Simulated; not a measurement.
# C2H5AlFNS: results and run times by method

C2H5AlFNS (SMILES FC1N[CH2][AlH][S]1) has 11 atoms, and is taken here as neutral and with spin multiplicity 1. A run at the CCSD(T)/def2-TZVPP level (278 basis functions) needed 3.2 min, on 4 threads of an Intel Xeon Platinum 8259CL (Cascade Lake). Every run below took under five minutes.

Neighbour distances include: Al–S 2.17 Å, C–S 1.83 Å, Al–C 1.96 Å, C–F 1.41 Å. Single points, computed with an electronic-structure code. Each run used 4 threads of an Intel Xeon Platinum 8259CL (Cascade Lake).

| Method | Basis | Energy (hartree) | Correlation energy (hartree) | HOMO–LUMO gap (eV) | Dipole (D) | Wall time | Notes |
| --- | --- | --- | --- | --- | --- | --- | --- |
| BLYP-D4 | def2-TZVPP (278 functions) | −874.53909 | – | 3.84 | – | 3.0 s |  |
| revPBE-D4 | def2-TZVPP (278 functions) | −874.41145 | – | 3.91 | – | 2.8 s |  |
| B97M-V | def2-TZVPP (278 functions) | −874.37964 | – | 4.43 | – | 9.5 s |  |
| r²SCAN-D4 | def2-TZVPP (278 functions) | −874.41278 | – | 4.45 | 2.47 | 6.5 s | also forces |
| HSE06-D4 | def2-TZVPP (278 functions) | −874.06134 | – | 5.18 | – | 5.5 s |  |
| PBE0-D4 | def2-TZVPP (278 functions) | −874.08651 | – | 5.95 | – | 4.5 s |  |
| r²SCAN0-D4 | def2-TZVPP (278 functions) | −874.37485 | – | 6.33 | – | 7.0 s |  |
| B2PLYP | def2-TZVPP (278 functions) | −874.16855 | – | – | – | 8.0 s | 14 frozen orbitals |
| MP2 | def2-QZVPP (518 functions) | −873.26727 | −1.11988 | – | – | 37 s | 14 frozen orbitals |
| RPA@PBE | def2-TZVPP (278 functions) | −873.71592 | −1.67163 | – | – | 7.0 s | 14 frozen orbitals |
| CCSD(T) | def2-TZVPP (278 functions) | −873.24242 | −1.12334 | – | – | 3.2 min | 14 frozen orbitals |

At the same numerical settings on the same kind of machine, B2PLYP/def2-TZVPP took about 2.7 times as long as BLYP-D4/def2-TZVPP, RPA@PBE/def2-TZVPP about 2.3 times and CCSD(T)/def2-TZVPP about 63 times. No ratio to BLYP-D4/def2-TZVPP is drawn for r²SCAN-D4/def2-TZVPP or MP2/def2-QZVPP, since the runs differ in settings.

Each time is the wall time of a single run on a host shared with other jobs, which makes it rough. The program was a development build of December 2026, and later builds may differ in speed. Unless noted, its times include a search for a lower state from other starts. Results belong to these settings; their convergence is not shown here.
